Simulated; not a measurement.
# The cost of calculations on C2H2BF

C2H2BF has 6 atoms, and is taken here as neutral and with spin multiplicity 1. A run at the CCSD(T)/def2-TZVPP level (152 basis functions) took 20 s, on 2 threads of an Arm Neoverse V1. Every run below took under a minute.

Neighbour distances include: C–F 1.33 Å, C–C 1.31 Å, B–C 1.35 Å, C–H 1.09 Å. Single points, computed with an electronic-structure code. Settings: def2-TZVPP (152 functions). Hardware for each run: 2 threads of an Arm Neoverse V1.
- PBE-D4: 1.1 s; energy −201.85047 hartree
- r²SCAN-D4: 2.6 s; energy −201.97629 hartree
- B3LYP-D4: 1.4 s; energy −202.09695 hartree
- PBE0-D4: 1.5 s; energy −201.85337 hartree, HOMO–LUMO gap 4.43 eV
- ωB97M-V: 5.0 s; energy −202.01264 hartree
- CCSD(T) (4 frozen orbitals): 20 s; energy −201.68593 hartree, correlation energy −0.69180 hartree

With matching settings and hardware, r²SCAN-D4 took about 2.2 times as long as PBE-D4, ωB97M-V about 4.3 times and CCSD(T) about 17 times.

The CCSD(T) run was launched with `dft run in.yaml --threads 2 --pin off --events-out ev --progress --plain --max-ram 4352MiB`.

Times are wall-clock times, each measured once on a host shared with other jobs, which makes it rough. The times of the program are those of a development build of December 2026. Unless noted, its times include a search for a lower state from other starts. Results belong to these settings; their convergence is not shown here.
